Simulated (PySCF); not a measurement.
# What WP04 and B3LYP cost for C7H7FN2

C7H7FN2 (SMILES Cn1cc(C#N)c(CF)c1) has 17 atoms, and is taken here as neutral and with spin multiplicity 1. A run at the B3LYP/def2-SVP level (175 basis functions) needed 11 s in PySCF, on 1 thread of an Intel Xeon Platinum 8581C (Emerald Rapids). Every run below took under a minute.

Neighbour distances: C–F 1.37 Å, C–N 1.15 to 1.44 Å, C–C 1.37 to 1.49 Å, C–H 1.07 to 1.10 Å. NMR calculation, computed with PySCF 2.14.0 (with in-house routines). Settings: pcSseg-1 (205 functions); density fitting; continuum solvent, water. WP04 took 27 s on 1 thread of an Intel Xeon Platinum 8581C (Emerald Rapids). Result: mean C shielding 69.9 ppm, mean H shielding 26.62 ppm, HOMO–LUMO gap 5.31 eV.

The geometry is the same as above. Single point, run with PySCF 2.14.0 (with in-house routines). Settings: def2-SVP (175 functions); density fitting; continuum solvent, water. B3LYP took 11 s on 1 thread of an Intel Xeon Platinum 8581C (Emerald Rapids). Result: energy −479.93287 hartree, HOMO–LUMO gap 6.00 eV, dipole 7.60 D.

Times are wall-clock times, each measured once on a shared host, where other jobs can slow it. Results belong to these settings; their convergence is not shown here.
